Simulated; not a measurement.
Timings for C3H4FN: LDA, CCSD(T) and more

C3H4FN (SMILES N=C=CCF) has 9 atoms, and is taken here as neutral and with spin multiplicity 1. A run at the CCSD(T)/def2-TZVPP level (211 basis functions) finished in 96 s, on 2 threads of an Arm Neoverse V2. Every run below took under five minutes.

Neighbour distances include: C–F 1.38 Å, C–N 1.22 Å, C–C 1.31 to 1.49 Å, N–H 1.02 Å. Single points, computed with an electronic-structure code. Each one ran with 2 threads of an Arm Neoverse V2.

Method      Basis                       Energy (hartree)  Correlation energy (hartree)  HOMO–LUMO gap (eV)  Dipole (D)  Wall time  Notes
LDA         def2-TZVPP (211 functions)  −269.21315        –                             4.09                –           1.1 s
BLYP-D4     def2-TZVPP (211 functions)  −271.31832        –                             4.20                –           1.9 s
B97M-V      def2-TZVPP (211 functions)  −271.33001        –                             4.85                –           9.0 s
r²SCAN-D4   def2-TZVPP (211 functions)  −271.23110        –                             4.66                2.14        4.7 s      also forces
HSE06-D4    def2-TZVPP (211 functions)  −271.06085        –                             5.72                –           2.6 s
PBE0-D4     def2-TZVPP (211 functions)  −271.07443        –                             6.50                –           2.3 s
r²SCANh-D4  def2-TZVPP (211 functions)  −271.21536        –                             5.52                –           3.8 s
B2PLYP      def2-TZVPP (211 functions)  −271.17212        –                             –                   –           4.8 s      5 frozen orbitals
MP2         def2-QZVPP (405 functions)  −270.87236        −0.99017                      –                   –           18 s       5 frozen orbitals
RPA@PBE     def2-TZVPP (211 functions)  −271.26685        −1.45017                      –                   –           4.8 s      5 frozen orbitals
CCSD(T)     def2-TZVPP (211 functions)  −270.85544        −0.98496                      –                   –           96 s       5 frozen orbitals

With matching settings and hardware, B2PLYP/def2-TZVPP took about 4.1 times as long as LDA/def2-TZVPP, RPA@PBE/def2-TZVPP about 4.1 times and CCSD(T)/def2-TZVPP about 83 times. No ratio to LDA/def2-TZVPP is drawn for r²SCAN-D4/def2-TZVPP or MP2/def2-QZVPP, since the runs differ in settings.

The CCSD(T)/def2-TZVPP run was launched with:
    dft run in.yaml --threads 2 --pin off --events-out ev --progress --plain --max-ram 4352MiB

Each time is the wall time of a single run on a host shared with other jobs, which makes it rough. The program was a development build of December 2026, and later builds may differ in speed. Unless noted, its times include a search for a lower state from other starts. Results belong to these settings; their convergence is not shown here.
